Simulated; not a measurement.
# H3SO2 at 2 levels of theory: results, times and hardware

H3SO2 (SMILES O=[SH][OH2+]) has 6 atoms, and is taken here with a charge of +1 and with spin multiplicity 1. A run at the r²SCAN-D4/def2-SVP level (61 basis functions) needed 0.76 s, on 1 thread of an Intel Xeon 6975P-C (Granite Rapids).

Neighbour distances: S–O 1.41 to 2.04 Å, S–H 1.44 Å, O–H 0.97 to 0.98 Å. Single points, computed with an electronic-structure code. Hardware for each run: 1 thread of an Intel Xeon 6975P-C (Granite Rapids).

| Method | Basis | Energy (hartree) | HOMO–LUMO gap (eV) | Wall time | Notes |
| --- | --- | --- | --- | --- | --- |
| r²SCAN-D4 | def2-SVP (61 functions) | −549.71263 | 3.27 | 0.76 s | no search from other starts |
| HF | STO-3G (22 functions) | −542.20475 | – | 0.12 s |  |

No cost ratio is given, since the runs differ in settings.

The r²SCAN-D4/def2-SVP run was launched with `dft run input.yaml --threads 1 --pin off --max-ram 2610MiB --events-out events.jsonl --progress --plain --runs-dir runs`.

Each time is the wall time of a single run on a host shared with other jobs, which makes it rough. The times of the program are those of a development build of December 2026. Unless noted, its times include a search for a lower state from other starts. Results belong to these settings; their convergence is not shown here.
